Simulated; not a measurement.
# Ge5Cl3: results and run times by method

The system is a crystal of composition Ge5Cl3. A run at the r²SCAN level (16 atoms, 12×12×1 k mesh) took 2.1 min, on 1 thread of an Arm Neoverse V2. Every run below took under five minutes.

Cell: 16 atoms, space group P-3m1, edges of 4.153, 4.153 and 32.031 Å, angles of 90°, 90° and 120°, 29.90 Å³ per atom. Single points with forces and stress, computed with an electronic-structure code. Settings: no spin polarisation. Each run used 1 thread of an Arm Neoverse V2.

| Method | Basis | k mesh | Gap (eV) | Pressure (GPa) | Largest force (eV/Å) | Wall time |
| --- | --- | --- | --- | --- | --- | --- |
| PBE | PAW, 420 eV | 6×6×1 | none | 0.1 | 0.023 | 19 s |
| r²SCAN | PAW, 500 eV | 12×12×1 | 0.11 | −2.0 | 0.321 | 2.1 min |

No cost ratio is given, since the runs differ in settings.

The r²SCAN run was launched with `dft run input.yaml --threads 1 --pin off --max-ram 2560MiB --backend cpu --events-out ev --progress --plain --runs-dir out`.

Each time is the wall time of a single run on a shared host, where other jobs can slow it. The program was a development build of December 2026, and later builds may differ in speed. Gaps are read on the k mesh, which can miss the band edges. The results hold for the settings shown, and need not be converged.
